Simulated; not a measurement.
# The cost of calculations on Sn19H28

Sn19H28 has 47 atoms, and is taken here with a charge of +1 and with spin multiplicity 2. A run at the PBE0-D4/def2-SVP level (634 basis functions) finished in 40 s, on one NVIDIA H100 GPU and 5 threads of an AMD EPYC 7R13 (Zen 3). Every run below took under a minute.

Neighbour distances: Sn–Sn 2.81 to 2.83 Å, Sn–H 1.73 to 1.75 Å. Single points, computed with an electronic-structure code. Settings: def2-SVP (634 functions); unrestricted; no search from other starts; density fitting; core potential. Hardware for each run: one NVIDIA H100 GPU and 5 threads of an AMD EPYC 7R13 (Zen 3).
- BLYP-D4 (started from an earlier run): 27 s; energy −4087.56540 hartree
- PBE-D4 (started from an earlier run): 30 s; energy −4088.54389 hartree
- PBE0-D4: 40 s; energy −4088.76362 hartree

No ratio to PBE-D4 is drawn for PBE0-D4, since the runs differ in settings. A busy host probably lengthened the runs of BLYP-D4 and PBE-D4.

The PBE0-D4 run was launched with `dft run in.yaml --threads 5 --pin off --events-out ev --progress --plain --max-ram 66560MiB --backend cuda --devices 0, --max-vram 37GiB`.

Times are wall-clock times, each measured once on a shared host, where other jobs can slow it. Other jobs may have used the GPU too. The times of the program are those of a development build of December 2026. Results belong to these settings; their convergence is not shown here.
